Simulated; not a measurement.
# The cost of calculations on MgBi2O4

The system is a crystal of composition MgBi2O4. A run at the HSE06 level (14 atoms, 4×4×2 k mesh) took 1.8 min, on one NVIDIA H100 GPU and 2 threads of an AMD EPYC 7R13 (Zen 3). Every run below took under five minutes.

Cell: 14 atoms, space group C2/m, edges of 6.633, 6.633 and 10.217 Å, angles of 109.9°, 109.9° and 29.3°, 14.69 Å³ per atom. Single points with forces, stress and bands on a path, run with an electronic-structure code. Settings: no spin polarisation. Hardware for each run: one NVIDIA H100 GPU and 2 threads of an AMD EPYC 7R13 (Zen 3).

| Method | Basis | k mesh | Gap (eV) | Pressure (GPa) | Largest force (eV/Å) | Wall time | Notes |
| --- | --- | --- | --- | --- | --- | --- | --- |
| PBE | PAW, 420 eV | 8×8×4 | 2.18 | 5.6 | 0.424 | 16 s |  |
| r²SCAN | PAW, 500 eV | 8×8×4 | 2.55 | 1.2 | 0.039 | 17 s | also fields on a grid |
| HSE06 | PAW, 420 eV | 4×4×2 | 3.23 | 0.0 | 0.467 | 1.8 min |  |
| PBE0 | PAW, 420 eV | 4×4×2 | 3.93 | 0.0 | 0.468 | 2.4 min |  |

No ratio to PBE is drawn for r²SCAN, HSE06 or PBE0, since the runs differ in settings.

Starting cell: 14 atoms, space group C2/m, edges of 6.660, 6.660 and 10.272 Å, angles of 110.3°, 110.3° and 29.4°, 14.90 Å³ per atom. Relaxation of cell and atoms, run with an electronic-structure code. Settings: plane waves to 500 eV with PAW; an 8×8×4 k mesh; no spin polarisation. r²SCAN+rVV10 took 43 s on one NVIDIA H100 GPU and 2 threads of an AMD EPYC 7R13 (Zen 3). Result: relaxed volume 14.69 Å³/atom, gap 2.49 eV.

Each time is the wall time of a single run on a host shared with other jobs, which makes it rough. Other jobs may have used the GPU too. The program was a development build of December 2026, and later builds may differ in speed. Gaps are read on the k mesh, which can miss the band edges. The results hold for the settings shown, and need not be converged.
